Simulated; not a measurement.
# Si3H2F: results and run times by method

Si3H2F (SMILES F[SiH2][Si]#[Si]) has 6 atoms, and is taken here as neutral and with spin multiplicity 2. A run at the r²SCAN-D4/def2-SVP level (78 basis functions) took 14 s, on 1 thread of an Arm Neoverse V2.

Neighbour distances: Si–Si 2.22 to 2.29 Å, Si–F 1.63 Å, Si–H 1.47 Å. Single points, computed with an electronic-structure code. Settings: unrestricted. Hardware for each run: 1 thread of an Arm Neoverse V2.
- r²SCAN-D4 (def2-SVP, 78 functions; no search from other starts): 14 s; energy −968.97778 hartree
- HF (STO-3G, 34 functions): 2.0 s; energy −955.87286 hartree

No ratio is drawn from the two times, since the runs differ in settings. ⟨S²⟩ of the unrestricted determinant reaches 1.63, against 0.75 for a pure spin state.

The r²SCAN-D4/def2-SVP run was launched with `dft run input.yaml --threads 1 --pin off --max-ram 2610MiB --events-out events.jsonl --progress --plain --runs-dir runs`.

Times are wall-clock times, each measured once on a host shared with other jobs, which makes it rough. The program was a development build of December 2026, and later builds may differ in speed. Unless noted, its times include a search for a lower state from other starts. Results belong to these settings; their convergence is not shown here.
